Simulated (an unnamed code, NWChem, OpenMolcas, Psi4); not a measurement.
How long does CCSD(T) take for CH2GeN?

CH2GeN has 5 atoms, and is taken here with a charge of −1 and with spin multiplicity 1. A run at the CCSD(T)/def2-SVPD level (94 basis functions) took 26 s in the unnamed code, on 1 thread of an Arm Neoverse V2.

Neighbour distances: Ge–C 1.91 Å, C–N 1.15 Å, Ge–H 1.53 Å. Single points, computed with the unnamed code. Settings: def2-SVPD (94 functions). Each run used 1 thread of an Arm Neoverse V2.

Method    Energy (hartree)  Correlation energy (hartree)  HOMO–LUMO gap (eV)  Wall time  Notes
PBE       −2170.30731       –                             2.82                5.4 s
revPBE    −2170.55274       –                             2.80                5.4 s
r²SCAN    −2170.67493       –                             3.59                12 s
HF        −2168.50105       –                             7.81                2.8 s
B3LYP     −2170.78653       –                             3.85                6.6 s
HSE06     −2170.35596       –                             3.56                6.9 s
PBE0      −2170.36015       –                             4.27                6.6 s
PBE-QIDH  −2169.98833       –                             –                   9.9 s      11 frozen orbitals
MP2       −2169.03645       −0.53541                      –                   3.6 s      11 frozen orbitals
RPA@PBE   −2169.27541       −0.81344                      –                   12 s       11 frozen orbitals
CCSD(T)   −2169.07016       −0.56911                      –                   26 s       11 frozen orbitals

With matching settings and hardware, PBE-QIDH took about 1.8 times as long as PBE, MP2 about 0.67 times and RPA@PBE about 2.2 times. A ratio under one can come from fewer iterations or a quieter host. No ratio to PBE is drawn for CCSD(T), since the runs differ in settings. The highest filled level lies above zero in at least one run, where the extra charge is then held only by the finite basis. MP2 gives 94 % of the correlation energy of CCSD(T).

The geometry is the same as above. Single points, run with Psi4 1.11. Settings: def2-SVPD (94 functions).

Method  Energy (hartree)  Correlation energy (hartree)  HOMO–LUMO gap (eV)  Hardware                                                Notes
PBE     −2170.30731       –                             2.82                1 thread, Intel Xeon 6975P-C (Granite Rapids)           also forces
r²SCAN  −2170.67473       –                             3.59                1 thread, Intel Xeon 6975P-C (Granite Rapids)           also forces
HF      −2168.50105       –                             7.81                1 thread, Intel Xeon at 2.5 GHz (Skylake/Cascade Lake)  also forces
PBE0    −2170.36015       –                             4.27                1 thread, Intel Xeon Platinum 8259CL (Cascade Lake)     also forces
B2PLYP  −2170.27238       –                             –                   1 thread, Intel Xeon at 2.5 GHz (Skylake/Cascade Lake)  11 frozen orbitals; density fitting for correlation
MP2     −2169.03645       −0.53541                      –                   1 thread, Intel Xeon at 2.5 GHz (Skylake/Cascade Lake)  11 frozen orbitals
MP3     −2169.03321       −0.53216                      –                   1 thread, Intel Xeon at 2.5 GHz (Skylake/Cascade Lake)  11 frozen orbitals
CCSD    −2169.04717       −0.54612                      –                   1 thread, Intel Xeon Platinum 8488C (Sapphire Rapids)   11 frozen orbitals

The highest filled level lies above zero in at least one run, where the extra charge is then held only by the finite basis. MP2 gives 98 % of the correlation energy of CCSD.

The geometry is the same as above. Single points, computed with OpenMolcas 26.06. Settings: def2-SVPD (94 functions). Each run used 1 thread of an AMD EPYC 9R45 (Zen 5).

Method   Energy (hartree)  Correlation energy (hartree)  HOMO–LUMO gap (eV)  Notes
PBE      −2170.30731       –                             2.82
r²SCAN   −2170.67481       –                             3.59
HF       −2168.50105       –                             7.81
PBE0     −2170.36015       –                             4.27
B2PLYP   −2170.27235       –                             –                   11 frozen orbitals
MP2      −2169.03645       −0.53541                      –                   11 frozen orbitals
CCSD(T)  −2169.07016       −0.56911                      –                   11 frozen orbitals

The highest filled level lies above zero in at least one run, where the extra charge is then held only by the finite basis. MP2 gives 94 % of the correlation energy of CCSD(T).

The geometry is the same as above. Single points, run with NWChem 7.3.0. Settings: def2-SVPD (94 functions).

Method   Energy (hartree)  Correlation energy (hartree)  HOMO–LUMO gap (eV)  Hardware                                             Notes
SVWN5    −2166.78453       –                             –                   1 thread, AMD EPYC 7R43 (Zen 3)
HF       −2168.50105       –                             7.81                1 thread, Intel Xeon Platinum 8259CL (Cascade Lake)
PBE0     −2170.36015       –                             4.27                1 thread, AMD EPYC 7R43 (Zen 3)
MP2      −2169.03645       −0.53541                      –                   1 thread, Intel Xeon Platinum 8259CL (Cascade Lake)  11 frozen orbitals
CCSD(T)  −2169.07016       −0.56911                      –                   1 thread, AMD EPYC 7R43 (Zen 3)                      11 frozen orbitals

The highest filled level lies above zero in at least one run, where the extra charge is then held only by the finite basis. MP2 gives 94 % of the correlation energy of CCSD(T).

The CCSD(T) (unnamed code) run was launched with:
    dft run input.yaml --threads 1 --pin off --max-ram 3480MiB --events-out events.jsonl --progress --plain --runs-dir runs

Each time is the wall time of a single run on a host shared with other jobs, which makes it rough. The times of the unnamed code are those of a development build of December 2026. Unless noted, its times include a search for a lower state from other starts. Results belong to these settings; their convergence is not shown here.
